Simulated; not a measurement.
# Timings for H3S3: PBE, CCSD(T) and more

H3S3 (SMILES S[SH+]S) has 6 atoms, and is taken here with a charge of +1 and with spin multiplicity 1. A run at the CCSD(T)/def2-TZVPP level (168 basis functions) took 23 s, on 2 threads of an Arm Neoverse V2.

Neighbour distances: S–S 2.04 Å, S–H 1.35 Å. Single points, run with an electronic-structure code. Settings: def2-TZVPP (168 functions). Each run used 2 threads of an Arm Neoverse V2.

| Method | Energy (hartree) | Correlation energy (hartree) | HOMO–LUMO gap (eV) | Wall time | Notes |
| --- | --- | --- | --- | --- | --- |
| PBE-D4 | −1195.61196 | – | – | 1.6 s |  |
| r²SCAN-D4 | −1196.03334 | – | – | 3.8 s |  |
| B3LYP-D4 | −1196.17466 | – | – | 2.6 s |  |
| PBE0-D4 | −1195.70213 | – | 5.81 | 2.4 s |  |
| ωB97M-V | −1196.04026 | – | – | 7.5 s |  |
| CCSD(T) | −1194.68978 | −0.60561 | – | 23 s | 15 frozen orbitals |

With matching settings and hardware, r²SCAN-D4 took about 2.4 times as long as PBE-D4, ωB97M-V about 4.7 times and CCSD(T) about 14 times.

Neighbour distances at the start: S–S 2.10 Å, S–H 1.34 to 1.36 Å. Geometry optimisations, computed with an electronic-structure code.

| Method | Basis | Energy (hartree) | Wall time | Hardware |
| --- | --- | --- | --- | --- |
| PBE | def2-SVP (69 functions) | −1195.16877 | 17 s | 1 thread, Intel Xeon at 2.5 GHz (Skylake/Cascade Lake) |
| r²SCAN-D4 | def2-SVPD (105 functions) | −1195.62145 | 15 s | 2 threads, Intel Xeon Platinum 8259CL (Cascade Lake) |
| PBE0-D4 | def2-TZVP (129 functions) | −1195.70008 | 18 s | 2 threads, Arm Neoverse V2 |

No ratio to PBE/def2-SVP is drawn for r²SCAN-D4/def2-SVPD or PBE0-D4/def2-TZVP, since the runs differ in hardware and settings.

The CCSD(T)/def2-TZVPP run was launched with `dft run in.yaml --threads 2 --pin off --events-out ev --progress --plain --max-ram 4352MiB`.

Times are wall-clock times, each measured once on a shared host, where other jobs can slow it. The program was a development build of December 2026, and later builds may differ in speed. Unless noted, its times include a search for a lower state from other starts. The results hold for the settings shown, and need not be converged.
